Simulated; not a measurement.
# How long does CCSD(T) take for SnSiPH7F?

SnSiPH7F has 11 atoms, and is taken here with a charge of +1 and with spin multiplicity 1. A run at the CCSD(T)/def2-SVP level (111 basis functions) needed 11 s, on 2 threads of an Intel Xeon Platinum 8375C (Ice Lake). Every run below took under a minute.

Neighbour distances include: Sn–P 2.81 Å, Sn–F 2.36 Å, Si–F 1.71 Å, Sn–H 1.79 Å. Single points, computed with an electronic-structure code. Settings: core potential. Each run used 2 threads of an Intel Xeon Platinum 8375C (Ice Lake).
- PBE0 (def2-TZVPD, 245 functions; also forces): 8.7 s; energy −948.70910 hartree, HOMO–LUMO gap 4.97 eV
- MP2 (def2-TZVPP, 263 functions; 15 frozen orbitals): 8.4 s; energy −947.28469 hartree, correlation energy −0.84684 hartree
- CCSD(T) (def2-SVP, 111 functions; 15 frozen orbitals): 11 s; energy −946.66510 hartree, correlation energy −0.58563 hartree

No ratio to PBE0/def2-TZVPD is drawn for MP2/def2-TZVPP or CCSD(T)/def2-SVP, since the runs differ in settings.

The CCSD(T)/def2-SVP run was launched with `dft run input.yaml --threads 2 --pin off --max-ram 4350MiB --events-out events.jsonl --progress --plain --runs-dir runs`.

Each time is the wall time of a single run on a shared host, where other jobs can slow it. The program was a development build of December 2026, and later builds may differ in speed. Unless noted, its times include a search for a lower state from other starts. The results hold for the settings shown, and need not be converged.
